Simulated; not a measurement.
# BSiH5TeO: results and run times by method

BSiH5TeO has 9 atoms, and is taken here as neutral and with spin multiplicity 1. A geometry optimisation at the BHLYP-D4/def2-SVP level (97 basis functions) needed 36 s, on 2 threads of an Arm Neoverse V2. Every run below took under five minutes.

Neighbour distances at the start include: Si–Te 2.47 Å, Si–O 1.72 Å, B–O 1.40 Å, Te–H 1.77 Å. Geometry optimisation, computed with an electronic-structure code. Settings: def2-SVP (97 functions); core potential. BHLYP-D4 took 36 s on 2 threads of an Arm Neoverse V2. Result: energy −660.40180 hartree, dipole 0.82 D.

Neighbour distances at the start include: Si–Te 2.51 Å, Si–O 1.70 Å, B–O 1.36 Å, Te–H 1.68 Å. Geometry optimisation, run with an electronic-structure code. Settings: def2-TZVP (179 functions); core potential. r²SCAN-D4 took 64 s on 1 thread of an Intel Xeon 6975P-C (Granite Rapids). Result: energy −660.75615 hartree, dipole 0.61 D.

The BHLYP-D4/def2-SVP run was launched with `dft run input.yaml --threads 2 --pin off --max-ram 3072MiB --backend cpu --events-out ev --progress --plain --runs-dir out`.

Each time is the wall time of a single run on a host shared with other jobs, which makes it rough. The program was a development build of December 2026, and later builds may differ in speed. Unless noted, its times include a search for a lower state from other starts. Results belong to these settings; their convergence is not shown here.
